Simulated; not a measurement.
How long does CCSD(T) take for C6H14O2?

C6H14O2 (SMILES CCCC(OC)OC) has 22 atoms, and is taken here as neutral and with spin multiplicity 1. A run at the CCSD(T)/def2-TZVPP level (444 basis functions) took 59 s, on one NVIDIA H100 GPU and 2 threads of an AMD EPYC 7R13 (Zen 3). Every run below took under five minutes.

Neighbour distances: C–O 1.38 to 1.41 Å, C–C 1.51 to 1.52 Å, C–H 1.09 to 1.11 Å. Single points, run with an electronic-structure code. Each run used one NVIDIA H100 GPU and 2 threads of an AMD EPYC 7R13 (Zen 3).

Method      Basis                       Energy (hartree)  Correlation energy (hartree)  HOMO–LUMO gap (eV)  Dipole (D)  Wall time  Notes
LDA         def2-TZVPP (444 functions)  −384.33094        –                             6.24                –           5.5 s
revPBE-D4   def2-TZVPP (444 functions)  −387.57162        –                             6.34                –           3.6 s
B97M-V      def2-TZVPP (444 functions)  −387.60974        –                             6.94                –           7.0 s
r²SCAN-D4   def2-TZVPP (444 functions)  −387.42837        –                             7.29                1.65        6.0 s      also forces
HSE06-D4    def2-TZVPP (444 functions)  −387.18551        –                             7.89                –           7.0 s
PBE0-D4     def2-TZVPP (444 functions)  −387.20830        –                             8.67                –           5.5 s
r²SCAN0-D4  def2-TZVPP (444 functions)  −387.38864        –                             9.35                –           7.0 s
B2PLYP      def2-TZVPP (444 functions)  −387.32045        –                             –                   –           6.0 s      8 frozen orbitals
MP2         def2-QZVPP (876 functions)  −386.86123        −1.62552                      –                   –           15 s       8 frozen orbitals
RPA@PBE     def2-TZVPP (444 functions)  −387.62242        −2.49046                      –                   –           12 s       8 frozen orbitals
CCSD(T)     def2-TZVPP (444 functions)  −386.87069        −1.65312                      –                   –           59 s       8 frozen orbitals

No ratio to LDA/def2-TZVPP is drawn for the higher levels, because of different settings or a GPU on a shared host.

The CCSD(T)/def2-TZVPP run was launched with:
    dft run in.yaml --threads 2 --pin off --events-out ev --progress --plain --max-ram 32768MiB --backend cuda --devices 0, --max-vram 18GiB

Each time is the wall time of a single run on a shared host, where other jobs can slow it. Other jobs may have used the GPU too. The times of the program are those of a development build of December 2026. Unless noted, its times include a search for a lower state from other starts. The results hold for the settings shown, and need not be converged.
